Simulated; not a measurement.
# How long does r²SCAN take for BeH2I?

The system is a crystal of composition BeH2I. A run at the r²SCAN level (8 atoms, 8×6×4 k mesh) needed 47 s, on 1 thread of an AMD EPYC 7R43 (Zen 3).

Cell: 8 atoms, space group Pmmn, edges of 3.710, 4.955 and 9.112 Å, angles of 90°, 20.94 Å³ per atom. Single points with forces and stress, computed with an electronic-structure code. Settings: no spin polarisation. Each one ran with 1 thread of an AMD EPYC 7R43 (Zen 3).

| Method | Basis | k mesh | Gap (eV) | Pressure (GPa) | Largest force (eV/Å) | Wall time |
| --- | --- | --- | --- | --- | --- | --- |
| PBE | PAW, 420 eV | 6×4×4 | none | −0.1 | 0.038 | 13 s |
| r²SCAN | PAW, 500 eV | 8×6×4 | none | −0.3 | 0.056 | 47 s |

No ratio is drawn from the two times, since the runs differ in settings.

The r²SCAN run was launched with `dft run input.yaml --threads 1 --pin off --max-ram 2560MiB --backend cpu --events-out ev --progress --plain --runs-dir out`.

Times are wall-clock times, each measured once on a host shared with other jobs, which makes it rough. The times of the program are those of a development build of December 2026. Results belong to these settings; their convergence is not shown here.
